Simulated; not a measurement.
# Timings for LaHfF7: PBE and r²SCAN

The system is a crystal of composition LaHfF7. A run at the r²SCAN level (18 atoms, 4×4×3 k mesh) took 4.0 min, on 1 thread of an Arm Neoverse V1.

Cell: 18 atoms, space group P2_1, edges of 6.317, 5.808 and 8.482 Å, angles of 90°, 102° and 90°, 16.91 Å³ per atom. Single points with forces, stress, populations and field gradients, run with an electronic-structure code. Settings: a 4×4×3 k mesh; no spin polarisation. Hardware for each run: 1 thread of an Arm Neoverse V1.

| Method | Basis | Gap (eV) | Pressure (GPa) | Largest force (eV/Å) | Wall time | Notes |
| --- | --- | --- | --- | --- | --- | --- |
| PBE | PAW, 420 eV | 6.55 | 4.1 | 0.476 | 1.9 min |  |
| r²SCAN | PAW, 500 eV | 7.42 | 1.6 | 0.215 | 4.0 min | also fields on a grid |

No ratio is drawn from the two times, since the runs differ in settings.

The r²SCAN run was launched with `dft run input.yaml --threads 1 --pin off --max-ram 2560MiB --backend cpu --events-out ev --progress --plain --runs-dir out`.

Times are wall-clock times, each measured once on a shared host, where other jobs can slow it. The times of the program are those of a development build of December 2026. Gaps are read on the k mesh, which can miss the band edges. The results hold for the settings shown, and need not be converged.
